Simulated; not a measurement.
# Timings for Ti3InC2: PBEsol and r²SCAN

The system is a crystal of composition Ti3InC2. A relaxation of cell and atoms at the r²SCAN level (12 atoms, 12×12×2 k mesh) needed 3.1 min, on 2 threads of a virtual AMD Turin (Zen 5). Every run below took under five minutes.

Starting cell: 12 atoms, space group P6_3/mmc, edges of 3.120, 3.120 and 19.022 Å, angles of 90°, 90° and 120°, 13.37 Å³ per atom. Relaxation of cell and atoms, run with an electronic-structure code. Settings: plane waves to 500 eV with PAW; a 12×12×2 k mesh; no spin polarisation. r²SCAN took 3.1 min on 2 threads of a virtual AMD Turin (Zen 5). Result: relaxed volume 13.38 Å³/atom, no gap.

Starting cell: 12 atoms, space group P6_3/mmc, edges of 3.107, 3.107 and 18.846 Å, angles of 90°, 90° and 120°, 13.13 Å³ per atom. Relaxation of cell and atoms, computed with an electronic-structure code. Settings: plane waves to 420 eV with PAW; a 6×6×1 k mesh; no spin polarisation. PBEsol took 39 s on 2 threads of an Intel Xeon at 2.5 GHz (Skylake/Cascade Lake). Result: relaxed volume 13.07 Å³/atom, no gap.

The r²SCAN run was launched with `dft run input.yaml --threads 2 --pin off --max-ram 5120MiB --backend cpu --events-out ev --progress --plain --runs-dir out`.

Times are wall-clock times, each measured once on a host shared with other jobs, which makes it rough. The times of the program are those of a development build of December 2026. The results hold for the settings shown, and need not be converged.
